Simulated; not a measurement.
# Timings for SnGeNH6Cl: r²SCAN, CCSD(T) and more

SnGeNH6Cl (SMILES [NH3+][Sn-]([Cl])[GeH3]) has 10 atoms, and is taken here as neutral and with spin multiplicity 1. A run at the CCSD(T)/def2-SVP level (120 basis functions) finished in 16 s, on 2 threads of an Intel Xeon 6975P-C (Granite Rapids). Every run below took under a minute.

Neighbour distances include: Sn–Ge 2.71 Å, Sn–Cl 2.47 Å, Sn–N 2.41 Å, Ge–H 1.54 to 1.56 Å. Single points, computed with an electronic-structure code. Settings: core potential. Each one ran with 2 threads of an Intel Xeon 6975P-C (Granite Rapids).
- PBE0 (def2-TZVPD, 247 functions; also forces): 7.5 s; energy −2809.51306 hartree, HOMO–LUMO gap 4.53 eV, dipole 5.05 D
- MP2 (def2-TZVPP, 255 functions; 19 frozen orbitals): 6.9 s; energy −2807.27891 hartree, correlation energy −1.00168 hartree
- CCSD(T) (def2-SVP, 120 functions; 19 frozen orbitals): 16 s; energy −2806.49755 hartree, correlation energy −0.71672 hartree

No ratio to PBE0/def2-TZVPD is drawn for MP2/def2-TZVPP or CCSD(T)/def2-SVP, since the runs differ in settings.

Another geometry was used too. Neighbour distances include: Sn–Ge 2.69 Å, Sn–Cl 2.37 Å, Sn–N 2.53 Å, Ge–H 1.52 to 1.53 Å. Single point, computed with an electronic-structure code. Settings: def2-SVP (120 functions); no search from other starts; core potential. r²SCAN-D4 took 1.8 s on 2 threads of an Intel Xeon 6975P-C (Granite Rapids). Result: energy −2809.49790 hartree, HOMO–LUMO gap 3.47 eV.

The CCSD(T)/def2-SVP run was launched with `dft run input.yaml --threads 2 --pin off --max-ram 4350MiB --events-out events.jsonl --progress --plain --runs-dir runs`.

Times are wall-clock times, each measured once on a host shared with other jobs, which makes it rough. The times of the program are those of a development build of December 2026. Unless noted, its times include a search for a lower state from other starts. Results belong to these settings; their convergence is not shown here.
